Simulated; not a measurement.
# Timings for CdSiNH5O: r²SCAN, CCSD(T) and more

CdSiNH5O has 9 atoms, and is taken here as neutral and with spin multiplicity 1. A run at the CCSD(T)/def2-SVP level (102 basis functions) took 13 s, on 2 threads of an Arm Neoverse V2. Every run below took under a minute.

Neighbour distances include: Cd–O 2.43 Å, Si–O 1.54 Å, Si–N 1.67 Å, Cd–H 1.69 to 1.73 Å. Single points, run with an electronic-structure code. Settings: core potential. Hardware for each run: 2 threads of an Arm Neoverse V2.

| Method | Basis | Energy (hartree) | Correlation energy (hartree) | Wall time | Notes |
| --- | --- | --- | --- | --- | --- |
| MP2 | def2-TZVPP (230 functions) | −589.41802 | −1.30960 | 4.5 s | 7 frozen orbitals |
| CCSD(T) | def2-SVP (102 functions) | −588.67446 | −0.88315 | 13 s | 7 frozen orbitals |

No cost ratio is given, since the runs differ in settings.

Another geometry was used too. Neighbour distances include: Cd–O 2.54 Å, Si–O 1.51 Å, Si–N 1.69 Å, Cd–H 1.66 to 1.67 Å. Single point, run with an electronic-structure code. Settings: def2-SVP (102 functions); no search from other starts; core potential. r²SCAN-D4 took 1.6 s on 2 threads of an Arm Neoverse V2. Result: energy −589.97452 hartree, HOMO–LUMO gap 3.75 eV.

The CCSD(T)/def2-SVP run was launched with `dft run input.yaml --threads 2 --pin off --max-ram 5220MiB --events-out events.jsonl --progress --plain --runs-dir runs`.

Each time is the wall time of a single run on a shared host, where other jobs can slow it. The times of the program are those of a development build of December 2026. Unless noted, its times include a search for a lower state from other starts. Results belong to these settings; their convergence is not shown here.
